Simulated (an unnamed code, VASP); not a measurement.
# How long does B3LYP take for TaSe2?

The system is a crystal of composition TaSe2. A run at the B3LYP level (3 atoms, 5×5×2 k mesh) needed 14 s in the unnamed code, on one NVIDIA H100 GPU and 2 threads of an AMD EPYC 7R13 (Zen 3).

Cell: 3 atoms, space group P-3m1, edges of 3.510, 3.510 and 6.600 Å, angles of 90°, 90° and 120°, 23.47 Å³ per atom. Single points with forces and stress, run with the unnamed code. Settings: no spin polarisation.

| Method | Basis | k mesh | Gap (eV) | Pressure (GPa) | Largest force (eV/Å) | Wall time | Hardware | Notes |
| --- | --- | --- | --- | --- | --- | --- | --- | --- |
| PBE | all-electron LAPW | 5×5×2 | none | 1.7 | 0.244 | 8.8 s | 2 threads, Intel Xeon at 2.7 GHz |  |
| r²SCAN | PAW, 500 eV | 9×9×4 | none | −0.2 | 0.009 | 7.7 s | 2 threads, Intel Xeon Platinum 8375C (Ice Lake) | also bands on a path |
| HF | PAW, 420 eV | 5×5×2 | – | 4.9 | 0.025 | 19 s | 1 × NVIDIA H100 + 2 threads, AMD EPYC 7R13 (Zen 3) | also fields on a grid |
| B3LYP | PAW, 420 eV | 5×5×2 | none | 3.6 | 0.169 | 14 s | 1 × NVIDIA H100 + 2 threads, AMD EPYC 7R13 (Zen 3) | also fields on a grid |
| HSE06 | PAW, 420 eV | 5×5×2 | none | −0.8 | 0.113 | 2.0 min | 2 threads, Intel Xeon Platinum 8488C (Sapphire Rapids) | also bands on a path |
| PBE0 | PAW, 420 eV | 5×5×2 | none | −0.9 | 0.073 | 16 s | 1 × NVIDIA H100 + 2 threads, AMD EPYC 7R13 (Zen 3) | also fields on a grid |

No ratio to PBE is drawn for the higher levels, since the runs differ in hardware and settings.

The cell is the same as above. Single points with forces and stress, computed with VASP 6.6.1. Settings: no spin polarisation.

| Method | Basis | k mesh | Gap (eV) | Pressure (GPa) | Largest force (eV/Å) | Hardware | Notes |
| --- | --- | --- | --- | --- | --- | --- | --- |
| PBE | PAW (Se, Ta_pv), 520 eV | 6×6×3 | none | 1.6 | 0.296 | 1 MPI rank, Intel Xeon Platinum 8488C (Sapphire Rapids) |  |
| r²SCAN | PAW (Se, Ta_pv), 520 eV | 11×11×5 | none | 0.0 | 0.014 | 1 MPI rank, Intel Xeon 6975P-C (Granite Rapids) | also field gradients |
| HF | PAW (Se, Ta_pv), 400 eV | 5×5×2 | none | 2.3 | 0.296 | 1 MPI rank, AMD EPYC 7R13 (Zen 3) | also fields on a grid |
| HSE06 | PAW (Se, Ta_pv), 400 eV | 6×6×3 | none | −1.4 | 0.125 | 1 MPI rank, Intel Xeon Platinum 8559C (Emerald Rapids) |  |

Starting cell: 3 atoms, space group P-3m1, edges of 3.521, 3.521 and 6.553 Å, angles of 90°, 90° and 120°, 23.45 Å³ per atom. Relaxation of cell and atoms, run with the unnamed code. Settings: plane waves to 500 eV with PAW; a 12×12×6 k mesh; no spin polarisation. r²SCAN took 94 s on 1 thread of an Arm Neoverse V2. Result: relaxed volume 23.24 Å³/atom, no gap.

The r²SCAN (unnamed code, relaxation) run was launched with `dft run input.yaml --threads 1 --pin off --max-ram 2560MiB --backend cpu --events-out ev --progress --plain --runs-dir out`.

Each time is the wall time of a single run on a shared host, where other jobs can slow it. Other jobs may have used the GPU too. The times of the unnamed code are those of a development build of December 2026. The 5×5×2 mesh is coarse, and a denser one would cost more. Results belong to these settings; their convergence is not shown here.
